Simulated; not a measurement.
# How long does PBE0 take for CuCd7Te7Br2?

CuCd7Te7Br2 has 17 atoms, and is taken here with a charge of +1 and with spin multiplicity 1. A run at the PBE0-D4/def2-SVP level (494 basis functions) finished in 17 s, on one NVIDIA H100 GPU and 2 threads of an AMD EPYC 7R13 (Zen 3). Every run below took under a minute.

Neighbour distances include: Cd–Te 2.70 to 3.27 Å, Cd–Cd 3.24 to 3.59 Å, Cd–Br 2.63 to 2.83 Å, Cu–Te 2.59 to 2.64 Å. Single points, run with an electronic-structure code. Settings: def2-SVP (494 functions); no search from other starts; density fitting; core potential. Hardware for each run: one NVIDIA H100 GPU and 2 threads of an AMD EPYC 7R13 (Zen 3).

| Method | Energy (hartree) | HOMO–LUMO gap (eV) | Wall time | Notes |
| --- | --- | --- | --- | --- |
| PBE-D4 | −9837.78593 | 0.07 | 9.5 s | started from an earlier run |
| HF | −9820.10462 | 2.87 | 13 s | started from an earlier run |
| PBE0-D4 | −9838.01190 | 0.72 | 17 s |  |

No ratio to PBE-D4 is drawn for PBE0-D4, since the runs differ in settings.

The PBE0-D4 run was launched with `dft run in.yaml --threads 2 --pin off --events-out ev --progress --plain --max-ram 32768MiB --backend cuda --devices 0, --max-vram 18GiB`.

Times are wall-clock times, each measured once on a shared host, where other jobs can slow it. Other jobs may have used the GPU too. The program was a development build of December 2026, and later builds may differ in speed. The results hold for the settings shown, and need not be converged.
